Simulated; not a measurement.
# BSi2H5OF at 2 levels of theory: results, times and hardware

BSi2H5OF (SMILES BO[SiH2][SiH]F) has 10 atoms, and is taken here as neutral and with spin multiplicity 2. A run at the r²SCAN-D4/def2-SVP level (103 basis functions) took 3.9 s, on 2 threads of an Arm Neoverse V2.

Neighbour distances include: Si–Si 2.27 Å, Si–F 1.64 Å, Si–O 1.62 Å, B–O 1.31 Å. Single points, run with an electronic-structure code. Settings: unrestricted. Each one ran with 2 threads of an Arm Neoverse V2.

| Method | Basis | Energy (hartree) | Wall time | Notes |
| --- | --- | --- | --- | --- |
| r²SCAN-D4 | def2-SVP (103 functions) | −781.46480 | 3.9 s | no search from other starts |
| HF | STO-3G (38 functions) | −770.40469 | 0.24 s |  |

No ratio is drawn from the two times, since the runs differ in settings.

The r²SCAN-D4/def2-SVP run was launched with `dft run input.yaml --threads 2 --pin off --max-ram 4350MiB --events-out events.jsonl --progress --plain --runs-dir runs`.

Each time is the wall time of a single run on a host shared with other jobs, which makes it rough. The program was a development build of December 2026, and later builds may differ in speed. Unless noted, its times include a search for a lower state from other starts. Results belong to these settings; their convergence is not shown here.
